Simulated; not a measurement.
# Timings for NbVTe4: PBE and r²SCAN

The system is a crystal of composition NbVTe4. A run at the r²SCAN level (6 atoms, 12×12×4 k mesh) finished in 5.2 min, on 1 thread of an AMD EPYC 9R45 (Zen 5).

Cell: 6 atoms, space group P-6m2, edges of 3.653, 3.653 and 14.591 Å, angles of 90°, 90° and 120°, 28.10 Å³ per atom. Single points with forces, stress and populations, run with an electronic-structure code. Settings: a 12×12×4 k mesh; spin-polarised. Each run used 1 thread of an AMD EPYC 9R45 (Zen 5).
- PBE (plane waves to 420 eV with PAW; started from an earlier run; also bands on a path, DOS, Bader charges and fields on a grid): 3.0 min; no gap, pressure 0.0 GPa, largest force 0.004 eV/Å, net moment 1.11 μB
- r²SCAN (plane waves to 500 eV with PAW): 5.2 min; no gap, pressure 0.3 GPa, largest force 0.113 eV/Å, net moment 0.06 μB

No ratio is drawn from the two times, since the runs differ in settings.

The r²SCAN run was launched with `dft run input.yaml --threads 1 --pin off --max-ram 2560MiB --backend cpu --events-out ev --progress --plain --runs-dir out`.

Each time is the wall time of a single run on a host shared with other jobs, which makes it rough. The times of the program are those of a development build of December 2026. With spin, its times can include a search for a lower state. Some runs may not have reached the lowest state. Results belong to these settings; their convergence is not shown here.
